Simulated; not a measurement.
# Timings for GeSiH5O2Cl: HF and r²SCAN

GeSiH5O2Cl (SMILES O[SiH3].[H][O+]=[Ge-][Cl]) has 10 atoms, and is taken here as neutral and with spin multiplicity 1. A run at the r²SCAN-D4/def2-SVP level (121 basis functions) finished in 2.9 s, on 2 threads of an AMD EPYC 7R43 (Zen 3). Every run below took under ten seconds.

Neighbour distances include: Ge–Cl 2.25 Å, Ge–O 1.76 Å, Si–O 1.64 Å, Si–H 1.46 Å. No bond of normal length joins GeHOCl and SiH4O, which come within 2.51 Å. Single points, run with an electronic-structure code. Each one ran with 2 threads of an AMD EPYC 7R43 (Zen 3).

| Method | Basis | Energy (hartree) | HOMO–LUMO gap (eV) | Wall time | Notes |
| --- | --- | --- | --- | --- | --- |
| r²SCAN-D4 | def2-SVP (121 functions) | −2979.50149 | 4.89 | 2.9 s | no search from other starts |
| HF | STO-3G (51 functions) | −2942.59226 | – | 0.80 s |  |

No cost ratio is given, since the runs differ in settings.

The r²SCAN-D4/def2-SVP run was launched with `dft run input.yaml --threads 2 --pin off --max-ram 4350MiB --events-out events.jsonl --progress --plain --runs-dir runs`.

Times are wall-clock times, each measured once on a host shared with other jobs, which makes it rough. The program was a development build of December 2026, and later builds may differ in speed. Unless noted, its times include a search for a lower state from other starts. The results hold for the settings shown, and need not be converged.
